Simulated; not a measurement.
# TiMo23HS48: results and run times by method

The system is a supercell of composition TiMo23HS48 with a charge of +1 per cell. A run at the HSE06 level (73 atoms, 1×1×1 shifted k mesh) finished in 21 s, on one NVIDIA H100 GPU and 4 threads of an AMD EPYC 7R13 (Zen 3), building on an earlier run. Every run below took under a minute.

Cell: 73 atoms, edges of 10.816, 10.816 and 12.083 Å, angles of 90°, 90° and 120°, 16.77 Å³ per atom. Single points with forces, run with an electronic-structure code. Settings: no spin polarisation. Hardware for each run: one NVIDIA H100 GPU and 4 threads of an AMD EPYC 7R13 (Zen 3).
- PBE (plane waves to 420 eV with PAW (an earlier set); 2×2×2 shifted mesh; started from an earlier run; also populations and analysis of states): 7.5 s; gap 0.16 eV, largest force 0.130 eV/Å
- r²SCAN (plane waves to 500 eV with PAW (an earlier set); 1×1×1 shifted mesh): 7.1 s; gap 0.28 eV, largest force 0.299 eV/Å
- HSE06 (plane waves to 420 eV with PAW (an earlier set); 1×1×1 shifted mesh; started from an earlier run; also populations and analysis of states): 21 s; largest force 0.562 eV/Å

No ratio to PBE is drawn for r²SCAN or HSE06, since the runs differ in settings. At one k point in this cell, the results of HSE06 may be off.

Times are wall-clock times, each measured once on a host shared with other jobs, which makes it rough. Other jobs may have used the GPU too. The times of the program are those of a development build of December 2026. Gaps lie between the cell's highest filled and lowest empty level on the k mesh. Results belong to these settings; their convergence is not shown here.
